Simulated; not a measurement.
# How long does B2PLYP take for C7H9CoGeO4?

C7H9CoGeO4 has 22 atoms, and is taken here with a charge of +1 and with spin multiplicity 2. A run at the B2PLYP/def2-TZVP level (488 basis functions) finished in 17 s, on one NVIDIA H100 GPU and 2 threads of an AMD EPYC 7R13 (Zen 3), building on an earlier run. Every run below took under a minute.

Neighbour distances include: Co–Ge 2.46 Å, Ge–C 1.96 Å, Co–C 1.77 to 1.78 Å, C–O 1.15 Å. Single points, run with an electronic-structure code. Settings: def2-TZVP (488 functions); unrestricted; no search from other starts; density fitting. Each run used one NVIDIA H100 GPU and 2 threads of an AMD EPYC 7R13 (Zen 3).
- PBE-D4 (started from an earlier run): 6.0 s; energy −4031.76567 hartree
- r²SCAN-D4 (started from an earlier run): 10 s; energy −4032.61439 hartree
- HSE06-D4 (started from an earlier run): 6.5 s; energy −4031.71908 hartree
- PBE0-D4: 6.5 s; energy −4031.75319 hartree
- ωB97X-V (started from an earlier run): 26 s; energy −4032.36303 hartree
- B2PLYP (25 frozen orbitals; started from an earlier run): 17 s; energy −4031.93558 hartree

No ratio to PBE-D4 is drawn for the higher levels, because of different settings or a start from an earlier run. ⟨S²⟩ of the unrestricted determinant reaches 0.90, against 0.75 for a pure spin state.

The B2PLYP run was launched with `dft run in.yaml --threads 2 --pin off --events-out ev --progress --plain --max-ram 22528MiB --backend cuda --devices 0, --max-vram 18GiB`.

Each time is the wall time of a single run on a host shared with other jobs, which makes it rough. Other jobs may have used the GPU too. The times of the program are those of a development build of December 2026. The results hold for the settings shown, and need not be converged.
